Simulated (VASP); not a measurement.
# The cost of calculations on SrAlGe

The system is a crystal of composition SrAlGe. A run at the r²SCAN level (3 atoms, 12×12×10 k mesh) took 17 min in VASP, with 1 MPI rank on an AMD EPYC 7571.

Cell: 3 atoms, space group P-6m2, edges of 4.297, 4.297 and 4.779 Å, angles of 90°, 90° and 120°, 25.47 Å³ per atom. Single points with forces and stress, computed with VASP 6.6.1. Settings: plane waves to 520 eV with PAW (Al, Ge_d, Sr_sv); no spin polarisation.

| Method | k mesh | Gap (eV) | Pressure (GPa) | Wall time | Hardware | Notes |
| --- | --- | --- | --- | --- | --- | --- |
| PBE | 7×7×6 | none | 0.8 | 17 s | 1 MPI rank, Intel Xeon 6975P-C (Granite Rapids) | also fields on a grid |
| r²SCAN | 12×12×10 | none | 0.0 | 17 min | 1 MPI rank, AMD EPYC 7571 |  |

No ratio is drawn from the two times, since the runs differ in hardware and settings. The time of r²SCAN includes a first step with PBE, which took 3.1 min.

Each step of the r²SCAN run was launched with `mpirun -np 1 vasp_std > vasp.out`.

Each time is the wall time of a single run on a host shared with other jobs, which makes it rough. Results belong to these settings; their convergence is not shown here.
